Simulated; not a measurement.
CHF2Si: results and run times by method

CHF2Si has 5 atoms, and is taken here with a charge of −1 and with spin multiplicity 1. A run at the CCSD(T)/def2-TZVPPD level (182 basis functions) took 68 s, on 2 threads of an Arm Neoverse V1. Every run below took under five minutes.

Neighbour distances: Si–F 1.63 to 1.64 Å, Si–C 1.68 Å, C–H 1.10 Å. Single points, computed with an electronic-structure code. Settings: def2-TZVPPD (182 functions). Hardware for each run: 2 threads of an Arm Neoverse V1.

Method     Energy (hartree)  Correlation energy (hartree)  HOMO–LUMO gap (eV)  Wall time  Notes
PBE-D4     −527.67644        –                             –                   2.1 s
r²SCAN-D4  −527.92715        –                             –                   4.6 s
B3LYP-D4   −528.08447        –                             –                   3.3 s
PBE0-D4    −527.69417        –                             3.92                2.9 s
ωB97M-V    −527.97537        –                             –                   11 s
CCSD(T)    −527.23392        −0.84320                      –                   68 s       8 frozen orbitals

On like hardware and at like settings, r²SCAN-D4 took about 2.2 times as long as PBE-D4, ωB97M-V about 5.1 times and CCSD(T) about 33 times.

The CCSD(T) run was launched with:
    dft run in.yaml --threads 2 --pin off --events-out ev --progress --plain --max-ram 4352MiB

Times are wall-clock times, each measured once on a host shared with other jobs, which makes it rough. The program was a development build of December 2026, and later builds may differ in speed. Unless noted, its times include a search for a lower state from other starts. The results hold for the settings shown, and need not be converged.
